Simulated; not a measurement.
# What PBE and B3LYP cost for CH7BOSSi

CH7BOSSi (SMILES B[SiH2]SCO) has 12 atoms, and is taken here as neutral and with spin multiplicity 1. A geometry optimisation at the B3LYP/def2-SVP level (113 basis functions) took 36 s, on 2 threads of an AMD EPYC 9R45 (Zen 5). Every run below took under a minute.

Neighbour distances at the start include: Si–S 2.13 Å, C–S 1.78 Å, B–Si 1.89 Å, C–O 1.35 Å. Geometry optimisations, run with an electronic-structure code. Settings: def2-SVP (113 functions).
- PBE-D4: 46 s on 4 threads of an Arm Neoverse V1; energy −829.24304 hartree, dipole 2.03 D
- B3LYP: 36 s on 2 threads of an AMD EPYC 9R45 (Zen 5); energy −829.77147 hartree, dipole 2.13 D

No cost ratio is given, since the runs differ in hardware and settings.

The B3LYP run was launched with `dft run input.yaml --threads 2 --pin off --max-ram 3072MiB --backend cpu --events-out ev --progress --plain --runs-dir out`.

Times are wall-clock times, each measured once on a host shared with other jobs, which makes it rough. The program was a development build of December 2026, and later builds may differ in speed. Unless noted, its times include a search for a lower state from other starts. The results hold for the settings shown, and need not be converged.
